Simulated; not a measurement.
# The cost of calculations on SiI2Cl2

SiI2Cl2 has 5 atoms, and is taken here as neutral and with spin multiplicity 3, which need not be its ground state. A run at the CCSD(T)/def2-SVP level (106 basis functions) finished in 42 s, on 2 threads of an Intel Xeon Platinum 8488C (Sapphire Rapids). Every run below took under a minute.

Neighbour distances: I–I 3.28 Å, Si–I 2.55 to 3.08 Å, Si–Cl 2.06 to 2.08 Å. Single points, run with an electronic-structure code. Settings: unrestricted; core potential. Each run used 2 threads of an Intel Xeon Platinum 8488C (Sapphire Rapids).
- MP2 (def2-TZVPP, 226 functions; 23 frozen orbitals): 20 s; energy −1802.83552 hartree, correlation energy −1.45840 hartree
- CCSD(T) (def2-SVP, 106 functions; 23 frozen orbitals): 42 s; energy −1801.56273 hartree, correlation energy −0.62980 hartree

No cost ratio is given, since the runs differ in settings.

The CCSD(T)/def2-SVP run was launched with `dft run input.yaml --threads 2 --pin off --max-ram 5220MiB --events-out events.jsonl --progress --plain --runs-dir runs`.

Each time is the wall time of a single run on a host shared with other jobs, which makes it rough. The times of the program are those of a development build of December 2026. Unless noted, its times include a search for a lower state from other starts. The results hold for the settings shown, and need not be converged.
